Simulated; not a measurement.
# How long does r²SCAN take for ScAl3?

The system is a crystal of composition ScAl3. A run at the r²SCAN level (8 atoms, 6×6×8 k mesh) finished in 2.7 min, on 1 thread of an Intel Xeon Platinum 8259CL (Cascade Lake). Every run below took under five minutes.

Cell: 8 atoms, space group P6_3/mmc, edges of 5.868, 5.868 and 4.686 Å, angles of 90°, 90° and 120°, 17.47 Å³ per atom. Single points with forces, stress, bands on a path, DOS, Bader charges, populations and fields on a grid, run with an electronic-structure code. Settings: a 6×6×8 k mesh; no spin polarisation. Hardware for each run: 1 thread of an Intel Xeon Platinum 8259CL (Cascade Lake).
- PBE (plane waves to 420 eV with PAW): 3.0 min; no gap, pressure 0.0 GPa, largest force 0.001 eV/Å
- r²SCAN (plane waves to 500 eV with PAW): 2.7 min; no gap, pressure −1.5 GPa, largest force 0.091 eV/Å

No ratio is drawn from the two times, since the runs differ in settings.

The r²SCAN run was launched with `dft run input.yaml --threads 1 --pin off --max-ram 2560MiB --backend cpu --events-out ev --progress --plain --runs-dir out`.

Each time is the wall time of a single run on a host shared with other jobs, which makes it rough. The program was a development build of December 2026, and later builds may differ in speed. The results hold for the settings shown, and need not be converged.
